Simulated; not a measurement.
# CH2AlLiTe: results and run times by method

CH2AlLiTe has 6 atoms, and is taken here as neutral and with spin multiplicity 1. A run at the CCSD(T)/def2-TZVPP level (170 basis functions) needed 92 s, on 2 threads of an Arm Neoverse N1. Every run below took under five minutes.

Neighbour distances include: Al–Te 2.94 Å, C–Te 2.10 Å, Li–Te 2.74 Å, Al–C 1.84 Å. Single points, computed with an electronic-structure code. Settings: def2-TZVPP (170 functions); core potential. Hardware for each run: 2 threads of an Arm Neoverse N1.

| Method | Energy (hartree) | Correlation energy (hartree) | HOMO–LUMO gap (eV) | Wall time | Notes |
| --- | --- | --- | --- | --- | --- |
| PBE-D4 | −557.04745 | – | – | 3.9 s |  |
| r²SCAN-D4 | −557.30551 | – | – | 8.0 s |  |
| B3LYP-D4 | −557.38223 | – | – | 4.4 s |  |
| PBE0-D4 | −557.09009 | – | 3.57 | 5.0 s |  |
| ωB97M-V | −557.18170 | – | – | 20 s |  |
| CCSD(T) | −556.13460 | −0.77776 | – | 92 s | 10 frozen orbitals |

At the same numerical settings on the same kind of machine, r²SCAN-D4 took about 2.1 times as long as PBE-D4, ωB97M-V about 5.1 times and CCSD(T) about 24 times.

The CCSD(T) run was launched with `dft run in.yaml --threads 2 --pin off --events-out ev --progress --plain --max-ram 4352MiB`.

Each time is the wall time of a single run on a host shared with other jobs, which makes it rough. The times of the program are those of a development build of December 2026. Unless noted, its times include a search for a lower state from other starts. Results belong to these settings; their convergence is not shown here.
